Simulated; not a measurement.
# C4H7FO2Se at 3 levels of theory: results, times and hardware

C4H7FO2Se (SMILES O=[Se]1(=O)CCCC1F) has 15 atoms, and is taken here as neutral and with spin multiplicity 1. A run at the CCSD(T)/def2-SVP level (165 basis functions) took 1.8 min, on 4 threads of an Arm Neoverse V1. Every run below took under five minutes.

Neighbour distances include: Se–O 1.61 Å, C–Se 1.94 to 2.00 Å, C–F 1.35 Å, C–C 1.52 to 1.53 Å. Single points, run with an electronic-structure code. Each run used 4 threads of an Arm Neoverse V1.

| Method | Basis | Energy (hartree) | Correlation energy (hartree) | Wall time | Notes |
| --- | --- | --- | --- | --- | --- |
| MP2 | def2-TZVPP (363 functions) | −2806.28256 | −1.69502 | 17 s | 16 frozen orbitals |
| CCSD(T) | def2-SVP (165 functions) | −2805.21906 | −1.44887 | 1.8 min | 16 frozen orbitals |

No ratio is drawn from the two times, since the runs differ in settings.

Another geometry was used too. Neighbour distances include: Se–O 1.57 to 1.58 Å, C–Se 1.95 to 1.99 Å, C–F 1.35 Å, C–C 1.51 to 1.53 Å. Single point, run with an electronic-structure code. Settings: def2-SVP (165 functions); no search from other starts. r²SCAN-D4 took 3.3 s on 4 threads of an Arm Neoverse V1. Result: energy −2807.54205 hartree.

The CCSD(T)/def2-SVP run was launched with `dft run input.yaml --threads 4 --pin off --max-ram 7830MiB --events-out events.jsonl --progress --plain --runs-dir runs`.

Times are wall-clock times, each measured once on a host shared with other jobs, which makes it rough. The times of the program are those of a development build of December 2026. Unless noted, its times include a search for a lower state from other starts. The results hold for the settings shown, and need not be converged.
